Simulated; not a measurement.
# How long does r²SCAN take for C3H3FLiNa?

C3H3FLiNa has 9 atoms, and is taken here as neutral and with spin multiplicity 1. A run at the r²SCAN-D4/def2-SVP level (95 basis functions) took 1.8 s, on 2 threads of an Arm Neoverse V2. Every run below took under ten seconds.

Neighbour distances include: Na–F 1.95 Å, Na–C 2.33 Å, Na–Li 2.66 Å, C–C 1.32 to 1.55 Å. Single points, computed with an electronic-structure code. Each one ran with 2 threads of an Arm Neoverse V2.
- r²SCAN-D4 (def2-SVP, 95 functions; no search from other starts): 1.8 s; energy −385.41136 hartree
- HF (STO-3G, 37 functions): 0.22 s; energy −379.16234 hartree

No ratio is drawn from the two times, since the runs differ in settings.

The r²SCAN-D4/def2-SVP run was launched with `dft run input.yaml --threads 2 --pin off --max-ram 4350MiB --events-out events.jsonl --progress --plain --runs-dir runs`.

Each time is the wall time of a single run on a shared host, where other jobs can slow it. The program was a development build of December 2026, and later builds may differ in speed. Unless noted, its times include a search for a lower state from other starts. Results belong to these settings; their convergence is not shown here.
